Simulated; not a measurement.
# C2H10AlBGe: results and run times by method

C2H10AlBGe has 15 atoms, and is taken here as neutral and with spin multiplicity 1. A run at the CCSD(T)/def2-SVP level (142 basis functions) took 57 s, on 2 threads of an AMD EPYC 7R43 (Zen 3).

Neighbour distances include: Al–Ge 2.83 Å, Ge–C 1.97 Å, Al–C 1.96 to 2.00 Å, B–C 1.51 Å. Single points, run with an electronic-structure code. Hardware for each run: 2 threads of an AMD EPYC 7R43 (Zen 3).
- MP2 (def2-TZVPP, 323 functions; 17 frozen orbitals): 23 s; energy −2424.36838 hartree, correlation energy −0.80792 hartree
- CCSD(T) (def2-SVP, 142 functions; 17 frozen orbitals): 57 s; energy −2423.86097 hartree, correlation energy −0.76428 hartree

No ratio is drawn from the two times, since the runs differ in settings.

Another geometry was used too. Neighbour distances include: Al–Ge 2.99 Å, Ge–C 1.98 Å, Al–C 1.98 to 2.02 Å, B–C 1.53 Å. Single point, computed with an electronic-structure code. Settings: def2-SVP (142 functions); no search from other starts. r²SCAN-D4 took 6.0 s on 2 threads of an AMD EPYC 7R43 (Zen 3). Result: energy −2425.96944 hartree, HOMO–LUMO gap 4.84 eV.

The CCSD(T)/def2-SVP run was launched with `dft run input.yaml --threads 2 --pin off --max-ram 5220MiB --events-out events.jsonl --progress --plain --runs-dir runs`.

Times are wall-clock times, each measured once on a shared host, where other jobs can slow it. The program was a development build of December 2026, and later builds may differ in speed. Unless noted, its times include a search for a lower state from other starts. Results belong to these settings; their convergence is not shown here.
